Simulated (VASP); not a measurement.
# Timings for Al: PBE, HSE06 and more

The system is a periodic cell of composition Al. A run at the HSE06 level (32 atoms, 2×2×2 k mesh) needed 15 min in VASP, on one NVIDIA H100 GPU and 4 MPI ranks on an AMD EPYC 7R13 (Zen 3).

Cell: 32 atoms, space group Fm-3m, edges of 8.100 Å, angles of 90°, 16.61 Å³ per atom. Single points, computed with VASP 6.6.1. Settings: no spin polarisation.

| Method | Basis | k mesh | Gap (eV) | Pressure (GPa) | Wall time | Hardware | Notes |
| --- | --- | --- | --- | --- | --- | --- | --- |
| LDA | PAW (Al), 500 eV | 6×6×6 | none | −3.8 | 8.5 min | 1 MPI rank, AMD EPYC (Zen 5) |  |
| PBE | PAW (Al), 500 eV | 6×6×6 | none | −0.5 | 9.3 min | 1 MPI rank, AMD EPYC (Zen 5) |  |
| r²SCAN | PAW (Al), 550 eV | 6×6×6 | none | −3.9 | 38 min | 1 MPI rank, Intel Xeon | also fields on a grid |
| HSE06 | PAW (Al), 400 eV | 2×2×2 | none | −1.6 | 15 min | 1 × NVIDIA H100 + 4 MPI ranks, AMD EPYC 7R13 (Zen 3) | PRECFOCK = Fast |

No ratio to PBE is drawn for r²SCAN or HSE06, since the runs differ in hardware and settings. The times of r²SCAN and HSE06 include a first step with PBE, which took 11 min and 1.9 min. A busy host probably lengthened the run of HSE06.

Each step of the HSE06 run was launched with `mpirun -np 4 vasp_std > vasp.out`.

Times are wall-clock times, each measured once on a shared host, where other jobs can slow it. Other jobs may have used the GPU too. The results hold for the settings shown, and need not be converged.
